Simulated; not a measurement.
# MgW4O12 at 2 levels of theory: results, times and hardware

The system is a periodic cell of composition MgW4O12. A run at the r²SCAN level (17 atoms, 6×6×5 k mesh) needed 8.6 min, on 2 threads of an Intel Xeon at 2.5 GHz (Skylake/Cascade Lake).

Cell: 17 atoms, space group P1, edges of 5.242, 5.495 and 7.610 Å, angles of 89.4°, 89.8° and 90°, 12.89 Å³ per atom. Single points with forces, stress, populations and field gradients, run with an electronic-structure code. Settings: no spin polarisation. Each run used 2 threads of an Intel Xeon at 2.5 GHz (Skylake/Cascade Lake).

| Method | Basis | k mesh | Gap (eV) | Pressure (GPa) | Largest force (eV/Å) | Wall time |
| --- | --- | --- | --- | --- | --- | --- |
| PBE | PAW, 420 eV | 6×6×4 | none | −8.8 | 1.862 | 5.3 min |
| r²SCAN | PAW, 500 eV | 6×6×5 | none | −14.7 | 1.789 | 8.6 min |

No cost ratio is given, since the runs differ in settings. The forces show that the atoms are well away from equilibrium.

The r²SCAN run was launched with `dft run input.yaml --threads 2 --pin off --max-ram 5120MiB --backend cpu --events-out ev --progress --plain --runs-dir out`.

Times are wall-clock times, each measured once on a host shared with other jobs, which makes it rough. The times of the program are those of a development build of December 2026. Results belong to these settings; their convergence is not shown here.
